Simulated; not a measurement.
# Timings for Hf5Se8S2: PBE, HSE06 and more

The system is a crystal of composition Hf5Se8S2. A run at the HSE06 level (15 atoms, 2×2×2 k mesh) took 5.1 min, on 4 threads of an Intel Xeon at 2.7 GHz. Every run below took under ten minutes.

Cell: 15 atoms, space group Cm, edges of 6.046, 6.398 and 9.774 Å, angles of 109.1°, 90° and 90°, 23.82 Å³ per atom. Single points with bands on a path, run with an electronic-structure code. Settings: no spin polarisation. Each run used 4 threads of an Intel Xeon at 2.7 GHz.

| Method | Basis | k mesh | Gap (eV) | Pressure (GPa) | Largest force (eV/Å) | Wall time | Notes |
| --- | --- | --- | --- | --- | --- | --- | --- |
| PBE-D3(BJ) | PAW, 420 eV | 2×2×2 | 0.37 | 0.2 | 0.044 | 12 s | also forces and stress |
| r²SCAN | PAW, 500 eV | 6×6×6 | 0.70 | 1.6 | 0.289 | 3.7 min | also forces and stress |
| HSE06 | PAW, 420 eV | 2×2×2 | 1.07 | – | – | 5.1 min |  |

No ratio to PBE-D3(BJ) is drawn for r²SCAN or HSE06, since the runs differ in settings. The gap is 0.70 eV wider with HSE06 than with PBE-D3(BJ).

The HSE06 run was launched with `dft run input.yaml --threads 4 --pin off --max-ram 10240MiB --backend cpu --events-out ev --progress --plain --runs-dir out`.

Times are wall-clock times, each measured once on a host shared with other jobs, which makes it rough. The program was a development build of December 2026, and later builds may differ in speed. Gaps are read on the k mesh, which can miss the band edges. The results hold for the settings shown, and need not be converged.
